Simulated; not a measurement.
# The cost of calculations on CH5BClLiSi

CH5BClLiSi has 10 atoms, and is taken here as neutral and with spin multiplicity 1. A run at the CCSD(T)/def2-SVP level (98 basis functions) needed 4.2 s, on 2 threads of an Arm Neoverse V2. Every run below took under ten seconds.

Neighbour distances include: Si–Cl 2.25 Å, Li–Cl 2.27 Å, B–Si 2.02 Å, Li–Si 2.90 Å. Single points, computed with an electronic-structure code. Hardware for each run: 2 threads of an Arm Neoverse V2.

| Method | Basis | Energy (hartree) | Correlation energy (hartree) | Wall time | Notes |
| --- | --- | --- | --- | --- | --- |
| MP2 | def2-TZVPP (235 functions) | −822.08753 | −0.64155 | 3.9 s | 12 frozen orbitals |
| CCSD(T) | def2-SVP (98 functions) | −821.66004 | −0.54795 | 4.2 s | 12 frozen orbitals |

No cost ratio is given, since the runs differ in settings.

The CCSD(T)/def2-SVP run was launched with `dft run input.yaml --threads 2 --pin off --max-ram 4350MiB --events-out events.jsonl --progress --plain --runs-dir runs`.

Each time is the wall time of a single run on a host shared with other jobs, which makes it rough. The times of the program are those of a development build of December 2026. Unless noted, its times include a search for a lower state from other starts. Results belong to these settings; their convergence is not shown here.
